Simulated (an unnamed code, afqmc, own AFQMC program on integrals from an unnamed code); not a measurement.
# How long does CCSDT(Q) take for TiO?

TiO has 2 atoms, and is taken here as neutral and with spin multiplicity 1. A run at the CCSDT(Q)/def2-TZVPP level (95 basis functions) took 6.5 s in the unnamed code, on one NVIDIA H100 GPU and 2 threads of an AMD EPYC 7R13 (Zen 3).

Neighbour distances: Ti–O 1.58 Å. The geometry need not be a minimum. Single points, computed with the unnamed code.

| Method | Basis | Energy (hartree) | Correlation energy (hartree) | Wall time | Hardware | Notes |
| --- | --- | --- | --- | --- | --- | --- |
| PBE | def2-TZVPP (95 functions) | −924.40441 | – | 23 s | 1 thread, AMD EPYC 7R13 (Zen 3) | unrestricted |
| r²SCAN | def2-TZVPP (95 functions) | −924.62565 | – | 71 s | 1 thread, AMD EPYC 7R13 (Zen 3) | unrestricted |
| HF | def2-TZVPP (95 functions) | −923.29656 | – | 12 s | 1 thread, AMD EPYC 7R13 (Zen 3) | unrestricted |
| B3LYP | def2-TZVPP (95 functions) | −924.71087 | – | 16 s | 1 thread, AMD EPYC 7R13 (Zen 3) | unrestricted |
| PBE0 | def2-TZVPP (95 functions) | −924.40842 | – | 17 s | 1 thread, AMD EPYC 7R13 (Zen 3) | unrestricted |
| ωB97M-V | def2-TZVPP (95 functions) | −924.61118 | – | 39 s | 1 thread, AMD EPYC 7R13 (Zen 3) | unrestricted |
| B2PLYP | def2-TZVPP (95 functions) | −924.40731 | – | 11 s | 1 thread, AMD EPYC 7R13 (Zen 3) | 10 frozen orbitals; unrestricted |
| RPA@PBE | def2-TZVPP (95 functions) | −923.79436 | −0.59770 | 32 s | 1 thread, AMD EPYC 7R13 (Zen 3) | 10 frozen orbitals; unrestricted |
| SC-NEVPT2(2,2) | def2-SVP (45 functions) | −923.36211 | – | 2.1 s | 1 thread, AMD EPYC 7R13 (Zen 3) | frozen core |
| CCSD(T) | def2-TZVPP (95 functions) | −923.63520 | −0.41276 | 4.4 s | 1 × NVIDIA H100 + 2 threads, AMD EPYC 7R13 (Zen 3) | 10 frozen orbitals |
| CCSD(T) | def2-QZVPP (150 functions) | −923.67348 | −0.43271 | 6.0 s | 1 × NVIDIA H100 + 2 threads, AMD EPYC 7R13 (Zen 3) | 10 frozen orbitals |
| CCSDT(Q) | def2-TZVPP (95 functions) | −923.63699 | −0.41455 | 6.5 s | 1 × NVIDIA H100 + 2 threads, AMD EPYC 7R13 (Zen 3) | 10 frozen orbitals |
| CCSDTQ | def2-SVP (45 functions) | −923.35896 | −0.35285 | 20 s | 1 × NVIDIA H100 + 2 threads, AMD EPYC 7R13 (Zen 3) | 10 frozen orbitals |

No ratio to PBE/def2-TZVPP is drawn for the higher levels, because of different hardware or settings or searches for a lower state. ⟨S²⟩ of the unrestricted determinant reaches 1.01, against 0.00 for a pure spin state. CCSDT(Q)/def2-TZVPP lies 1.79 millihartree below CCSD(T)/def2-TZVPP. The T1 diagnostic reaches 0.050, so coupled cluster is less dependable here than usual.

The geometry is the same as above. Single point, computed with afqmc (an in-house AFQMC program). Settings: def2-TZVPP (95 functions); 10 correlated electrons; integrals made beforehand. AFQMC/HF (phaseless, with the HF trial state; statistical error 1.22 millihartree) result: energy −923.63814 hartree.

Neighbour distances at the start: Ti–O 1.58 Å. Geometry optimisations, computed with the unnamed code. Settings: def2-TZVPP (95 functions). Each run used 2 threads of an Arm Neoverse V1.

| Method | Energy (hartree) | Dipole (D) | Wall time | Notes |
| --- | --- | --- | --- | --- |
| PBE-D4 | −924.38402 | 2.22 | 14 s |  |
| r²SCAN-D4 | −924.59748 | 2.47 | 26 s |  |
| B3LYP-D4 | −924.68318 | 2.70 | 7.2 s |  |
| B2PLYP | −924.46841 | – | 23 s | 6 frozen orbitals |

No ratio to PBE-D4 is drawn for r²SCAN-D4, B3LYP-D4 or B2PLYP, because of possibly different numbers of steps.

The CCSDT(Q)/def2-TZVPP run was launched with `dft run in.yaml --threads 2 --pin off --events-out ev --progress --plain --max-ram 16896MiB --backend cuda --devices 0, --max-vram 18GiB`.

Times are wall-clock times, each measured once on a shared host, where other jobs can slow it. Other jobs may have used the GPU too. The times of the unnamed code are those of a development build of December 2026. Unless noted, its times include a search for a lower state from other starts. Results belong to these settings; their convergence is not shown here.
